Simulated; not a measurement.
What PBE0 and CCSD(T) cost for C2CaN

C2CaN (SMILES [C]=C=[N][Ca]) has 4 atoms, and is taken here as neutral and with spin multiplicity 2. A run at the CCSD(T)/def2-SVP level (66 basis functions) needed 8.4 s, on 2 threads of an Arm Neoverse V1. Every run below took under a minute.

Neighbour distances: Ca–N 2.19 Å, C–N 1.21 Å, C–C 1.34 Å. Single points, computed with an electronic-structure code. Settings: unrestricted. Each run used 2 threads of an Arm Neoverse V1.

Method   Basis                       Energy (hartree)  Correlation energy (hartree)  Dipole (D)  Wall time  Notes
PBE0     def2-TZVPD (147 functions)  −808.11819        –                             8.21        27 s       also forces
MP2      def2-TZVPP (129 functions)  −807.51579        −0.60931                      –           22 s       8 frozen orbitals
CCSD(T)  def2-SVP (66 functions)     −807.16847        −0.50102                      –           8.4 s      8 frozen orbitals

No ratio to PBE0/def2-TZVPD is drawn for MP2/def2-TZVPP or CCSD(T)/def2-SVP, since the runs differ in settings. ⟨S²⟩ of the unrestricted determinant reaches 1.87, against 0.75 for a pure spin state.

The CCSD(T)/def2-SVP run was launched with:
    dft run input.yaml --threads 2 --pin off --max-ram 4350MiB --events-out events.jsonl --progress --plain --runs-dir runs

Each time is the wall time of a single run on a shared host, where other jobs can slow it. The program was a development build of December 2026, and later builds may differ in speed. Unless noted, its times include a search for a lower state from other starts. Results belong to these settings; their convergence is not shown here.
